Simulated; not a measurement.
# What PBE and PBE0 cost for NiO2

NiO2 has 3 atoms, and is taken here with a charge of +1 and with spin multiplicity 2. A run at the PBE0-D4/def2-TZVP level (107 basis functions) took 14 s, on 4 threads of an Intel Xeon Platinum 8581C (Emerald Rapids). Every run below took under a minute.

Neighbour distances: Ni–O 1.58 Å. Single points, computed with an electronic-structure code. Settings: def2-TZVP (107 functions); unrestricted. Hardware for each run: 4 threads of an Intel Xeon Platinum 8581C (Emerald Rapids).
- PBE-D4 (no search from other starts; started from an earlier run): 0.75 s; energy −1657.97560 hartree
- r²SCAN-D4 (no search from other starts; started from an earlier run): 1.4 s; energy −1658.25934 hartree
- PBE0-D4: 14 s; energy −1657.90832 hartree

No ratio to PBE-D4 is drawn for r²SCAN-D4 or PBE0-D4, because of different settings or a start from an earlier run. ⟨S²⟩ of the unrestricted determinant reaches 2.30, against 0.75 for a pure spin state.

The PBE0-D4 run was launched with `dft run in.yaml --threads 4 --pin off --events-out ev --progress --plain --max-ram 3916MiB`.

Each time is the wall time of a single run on a host shared with other jobs, which makes it rough. The times of the program are those of a development build of December 2026. Unless noted, its times include a search for a lower state from other starts. The results hold for the settings shown, and need not be converged.
